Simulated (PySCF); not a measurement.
# The cost of calculations on C4H12OSi2

C4H12OSi2 (SMILES COC1[SiH2]C(C)[SiH2]1) has 19 atoms, and is taken here as neutral and with spin multiplicity 1. An NMR calculation at the PBE0/pcSseg-1 level (193 basis functions) took 24 s in PySCF, on 1 thread of an Intel Xeon 6975P-C (Granite Rapids). Every run below took under a minute.

Neighbour distances include: Si–C 1.93 to 1.94 Å, C–O 1.40 to 1.43 Å, C–C 1.53 Å, Si–H 1.46 to 1.47 Å. NMR calculations, computed with PySCF 2.14.0 (with in-house routines). Settings: density fitting.
- BP86 (6-311G**, 214 functions; also field gradients and a triplet excitation): 51 s on 1 thread of an Intel Xeon Platinum 8488C (Sapphire Rapids); mean C shielding 143.4 ppm, mean H shielding 28.62 ppm, HOMO–LUMO gap 4.26 eV
- PBE0 (pcSseg-1, 193 functions): 24 s on 1 thread of an Intel Xeon 6975P-C (Granite Rapids); mean C shielding 146.8 ppm, mean H shielding 28.53 ppm, HOMO–LUMO gap 6.50 eV

No cost ratio is given, since the runs differ in hardware and settings.

Times are wall-clock times, each measured once on a shared host, where other jobs can slow it. Results belong to these settings; their convergence is not shown here.
